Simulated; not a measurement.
# What PBEsol and HSE06 cost for GaGe62

The system is a supercell of composition GaGe62 with a charge of −1 per cell. A run at the HSE06 level (63 atoms, 1×1×1 shifted k mesh) needed 1.7 min, on one NVIDIA H100 GPU and 4 threads of an AMD EPYC 7R13 (Zen 3).

Cell: 63 atoms, edges of 11.351 Å, angles of 90°, 23.22 Å³ per atom. Single point with forces, populations, fields on a grid and analysis of states, run with an electronic-structure code. Settings: plane waves to 420 eV with PAW; a 1×1×1 shifted k mesh; no spin polarisation; symmetry off. HSE06 took 1.7 min on one NVIDIA H100 GPU and 4 threads of an AMD EPYC 7R13 (Zen 3). Result: largest force 0.178 eV/Å.

At one k point in this cell, the results of HSE06 may be off.

Starting cell: 63 atoms, edges of 11.351 Å, angles of 90°, 23.22 Å³ per atom. Its atoms' positions may differ from those above. Relaxation of the atoms, computed with an electronic-structure code. Further output: populations and fields on a grid. Settings: plane waves to 420 eV with PAW; a 1×1×1 shifted k mesh; no spin polarisation; symmetry off. PBEsol took 54 s on one NVIDIA H100 GPU and 4 threads of an AMD EPYC 7R13 (Zen 3). Result: gap 0.45 eV.

A busy host probably lengthened the run of PBEsol.

The HSE06 run was launched with `dft run in.yaml --threads 4 --pin off --max-ram 61750MiB --runs-dir r --events-out ev --progress --plain --backend cuda --devices 0, --max-vram 37GiB`.

Each time is the wall time of a single run on a shared host, where other jobs can slow it. Other jobs may have used the GPU too. The times of the program are those of a development build of December 2026. Gaps lie between the cell's highest filled and lowest empty level on the k mesh. Results belong to these settings; their convergence is not shown here.
